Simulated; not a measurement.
# CH7MoN3 at 3 levels of theory: results, times and hardware

CH7MoN3 has 12 atoms, and is taken here with a charge of −1 and with spin multiplicity 2. A run at the PBE0-D4/def2-TZVPD level (251 basis functions) needed 14 s, on 4 threads of an Arm Neoverse V2.

Neighbour distances: Mo–N 1.96 Å, Mo–C 1.73 Å, N–H 1.02 to 1.03 Å, C–H 1.10 Å. Single points, computed with an electronic-structure code. Settings: def2-TZVPD (251 functions); unrestricted; no search from other starts; core potential. Each one ran with 4 threads of an Arm Neoverse V2.

| Method | Energy (hartree) | Wall time | Notes |
| --- | --- | --- | --- |
| PBE-D4 | −274.69432 | 15 s | started from an earlier run |
| BHLYP-D4 | −274.61295 | 22 s | started from an earlier run |
| PBE0-D4 | −274.63256 | 14 s |  |

No ratio to PBE-D4 is drawn for BHLYP-D4 or PBE0-D4, because of different settings or a start from an earlier run. The highest filled level lies above zero in at least one run, where the extra charge is then held only by the finite basis.

The PBE0-D4 run was launched with `dft run in.yaml --threads 4 --pin off --events-out ev --progress --plain --max-ram 4787MiB`.

Times are wall-clock times, each measured once on a host shared with other jobs, which makes it rough. The times of the program are those of a development build of December 2026. Results belong to these settings; their convergence is not shown here.
